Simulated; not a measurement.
# Timings for CH6FNSSi: LDA, CCSD(T) and more

CH6FNSSi (SMILES CN[SiH](F)S) has 11 atoms, and is taken here as neutral and with spin multiplicity 1. A run at the CCSD(T)/def2-TZVPP level (261 basis functions) took 2.2 min, on 4 threads of an AMD EPYC 7B13 (Zen 3). Every run below took under five minutes.

Neighbour distances include: Si–S 2.12 Å, Si–F 1.60 Å, Si–N 1.69 Å, C–N 1.45 Å. Single points, computed with an electronic-structure code. Hardware for each run: 4 threads of an AMD EPYC 7B13 (Zen 3).

| Method | Basis | Energy (hartree) | Correlation energy (hartree) | HOMO–LUMO gap (eV) | Dipole (D) | Wall time | Notes |
| --- | --- | --- | --- | --- | --- | --- | --- |
| LDA | def2-TZVPP (261 functions) | −880.22256 | – | 5.33 | – | 1.4 s |  |
| BLYP-D4 | def2-TZVPP (261 functions) | −884.18735 | – | 5.31 | – | 2.0 s |  |
| B97M-V | def2-TZVPP (261 functions) | −884.00890 | – | 5.95 | – | 7.0 s |  |
| r²SCAN-D4 | def2-TZVPP (261 functions) | −884.08121 | – | 5.99 | 2.50 | 4.2 s | also forces |
| BHLYP-D4 | def2-TZVPP (261 functions) | −884.14656 | – | 9.89 | – | 3.1 s |  |
| HSE06-D4 | def2-TZVPP (261 functions) | −883.74170 | – | 6.91 | – | 3.2 s |  |
| PBE0-D4 | def2-TZVPP (261 functions) | −883.76565 | – | 7.69 | – | 2.9 s |  |
| PBE-QIDH | def2-TZVPP (261 functions) | −883.56777 | – | – | – | 5.5 s | 13 frozen orbitals |
| MP2 | def2-QZVPP (491 functions) | −882.99299 | −1.01071 | – | – | 19 s | 13 frozen orbitals |
| RPA@PBE | def2-TZVPP (261 functions) | −883.41279 | −1.52354 | – | – | 4.5 s | 13 frozen orbitals |
| CCSD(T) | def2-TZVPP (261 functions) | −882.96827 | −1.01628 | – | – | 2.2 min | 13 frozen orbitals |

With matching settings and hardware, PBE-QIDH/def2-TZVPP took about 4.1 times as long as LDA/def2-TZVPP, RPA@PBE/def2-TZVPP about 3.3 times and CCSD(T)/def2-TZVPP about 99 times. No ratio to LDA/def2-TZVPP is drawn for r²SCAN-D4/def2-TZVPP or MP2/def2-QZVPP, since the runs differ in settings.

The CCSD(T)/def2-TZVPP run was launched with `dft run in.yaml --threads 4 --pin off --events-out ev --progress --plain --max-ram 10444MiB`.

Times are wall-clock times, each measured once on a shared host, where other jobs can slow it. The times of the program are those of a development build of December 2026. Unless noted, its times include a search for a lower state from other starts. The results hold for the settings shown, and need not be converged.
